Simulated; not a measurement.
# Timings for C4H9FOSi: r²SCAN, CCSD(T) and more

C4H9FOSi (SMILES FC1([SiH3])CCCO1) has 16 atoms, and is taken here as neutral and with spin multiplicity 1. A run at the CCSD(T)/def2-SVP level (147 basis functions) finished in 88 s, on 2 threads of an Intel Xeon at 2.5 GHz (Skylake/Cascade Lake). Every run below took under five minutes.

Neighbour distances include: Si–C 1.91 Å, C–F 1.40 Å, C–O 1.38 to 1.43 Å, C–C 1.52 to 1.53 Å. Single points, computed with an electronic-structure code. Each run used 2 threads of an Intel Xeon at 2.5 GHz (Skylake/Cascade Lake).
- MP2 (def2-TZVPP, 354 functions; 11 frozen orbitals): 39 s; energy −621.35641 hartree, correlation energy −1.28064 hartree
- CCSD(T) (def2-SVP, 147 functions; 11 frozen orbitals): 88 s; energy −620.70417 hartree, correlation energy −1.11709 hartree

No ratio is drawn from the two times, since the runs differ in settings.

Another geometry was used too. Neighbour distances include: Si–C 1.92 Å, C–F 1.41 Å, C–O 1.39 to 1.42 Å, C–C 1.53 to 1.54 Å. Single point, run with an electronic-structure code. Settings: def2-SVP (147 functions); no search from other starts. r²SCAN-D4 took 5.4 s on 2 threads of an Intel Xeon at 2.5 GHz (Skylake/Cascade Lake). Result: energy −621.84086 hartree, HOMO–LUMO gap 7.04 eV.

The CCSD(T)/def2-SVP run was launched with `dft run input.yaml --threads 2 --pin off --max-ram 5220MiB --events-out events.jsonl --progress --plain --runs-dir runs`.

Each time is the wall time of a single run on a host shared with other jobs, which makes it rough. The times of the program are those of a development build of December 2026. Unless noted, its times include a search for a lower state from other starts. Results belong to these settings; their convergence is not shown here.
